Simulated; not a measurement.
# The cost of calculations on C9H24AsIn

C9H24AsIn has 35 atoms, and is taken here as neutral and with spin multiplicity 3, which need not be its ground state. A run at the PBE0-D4/def2-SVP level (304 basis functions) needed 1.8 min, on 4 threads of an AMD EPYC 7R43 (Zen 3).

Neighbour distances include: In–As 2.87 Å, In–C 2.21 Å, C–As 1.95 Å, C–C 1.53 Å. Single points, run with an electronic-structure code. Settings: def2-SVP (304 functions); unrestricted; no search from other starts; core potential. Hardware for each run: 4 threads of an AMD EPYC 7R43 (Zen 3).

| Method | Energy (hartree) | Wall time | Notes |
| --- | --- | --- | --- |
| PBE-D4 | −2781.85399 | 52 s | started from an earlier run |
| r²SCAN-D4 | −2782.52307 | 1.9 min | started from an earlier run |
| PBE0-D4 | −2781.99021 | 1.8 min |  |

No ratio to PBE-D4 is drawn for r²SCAN-D4 or PBE0-D4, because of different settings or a start from an earlier run.

The PBE0-D4 run was launched with `dft run in.yaml --threads 4 --pin off --events-out ev --progress --plain --max-ram 6963MiB`.

Each time is the wall time of a single run on a shared host, where other jobs can slow it. The program was a development build of December 2026, and later builds may differ in speed. Results belong to these settings; their convergence is not shown here.
